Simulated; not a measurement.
What PBE and B2PLYP cost for C6H15BO3

C6H15BO3 has 25 atoms, and is taken here with a charge of +1 and with spin multiplicity 2. A run at the B2PLYP/def2-TZVP level (400 basis functions) needed 26 s, on one NVIDIA H100 GPU and 2 threads of an AMD EPYC 7R13 (Zen 3), building on an earlier run. Every run below took under a minute.

Neighbour distances: C–O 1.42 Å, B–O 1.37 to 1.38 Å, C–C 1.52 Å, C–H 1.11 to 1.12 Å. Single points, run with an electronic-structure code. Settings: def2-TZVP (400 functions); unrestricted; no search from other starts. Each one ran with one NVIDIA H100 GPU and 2 threads of an AMD EPYC 7R13 (Zen 3).

Method   Energy (hartree)  Wall time  Notes
PBE-D4   −487.58250        21 s       started from an earlier run
PBE0-D4  −487.60503        19 s
B2PLYP   −487.74028        26 s       10 frozen orbitals; started from an earlier run

No ratio to PBE-D4 is drawn for PBE0-D4 or B2PLYP, because of different settings or a start from an earlier run. A busy host probably lengthened the runs of PBE-D4, PBE0-D4 and B2PLYP.

The B2PLYP run was launched with:
    dft run in.yaml --threads 2 --pin off --events-out ev --progress --plain --max-ram 32768MiB --backend cuda --devices 0, --max-vram 18GiB

Times are wall-clock times, each measured once on a host shared with other jobs, which makes it rough. Other jobs may have used the GPU too. The program was a development build of December 2026, and later builds may differ in speed. The results hold for the settings shown, and need not be converged.
